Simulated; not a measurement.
# How long does CCSD(T) take for C2HF3Ge?

C2HF3Ge (SMILES FC#[C][GeH]([F])[F]) has 7 atoms, and is taken here as neutral and with spin multiplicity 1. A run at the CCSD(T)/def2-SVP level (107 basis functions) took 18 s, on 2 threads of an Arm Neoverse V2.

Neighbour distances include: Ge–F 1.73 Å, Ge–C 1.87 Å, C–F 1.26 Å, C–C 1.21 Å. Single points, computed with an electronic-structure code. Each run used 2 threads of an Arm Neoverse V2.

| Method | Basis | Energy (hartree) | Correlation energy (hartree) | Wall time | Notes |
| --- | --- | --- | --- | --- | --- |
| MP2 | def2-TZVPP (217 functions) | −2451.44459 | −1.28435 | 5.7 s | 14 frozen orbitals |
| CCSD(T) | def2-SVP (107 functions) | −2450.47609 | −1.05515 | 18 s | 14 frozen orbitals |

No cost ratio is given, since the runs differ in settings.

Another geometry was used too. Neighbour distances include: Ge–F 1.72 Å, Ge–C 1.89 Å, C–F 1.27 Å, C–C 1.20 Å. Single point, run with an electronic-structure code. Settings: def2-SVP (107 functions); no search from other starts. r²SCAN-D4 took 2.1 s on 2 threads of an Arm Neoverse V2. Result: energy −2452.59330 hartree, HOMO–LUMO gap 6.69 eV.

The CCSD(T)/def2-SVP run was launched with `dft run input.yaml --threads 2 --pin off --max-ram 5220MiB --events-out events.jsonl --progress --plain --runs-dir runs`.

Times are wall-clock times, each measured once on a host shared with other jobs, which makes it rough. The times of the program are those of a development build of December 2026. Unless noted, its times include a search for a lower state from other starts. The results hold for the settings shown, and need not be converged.
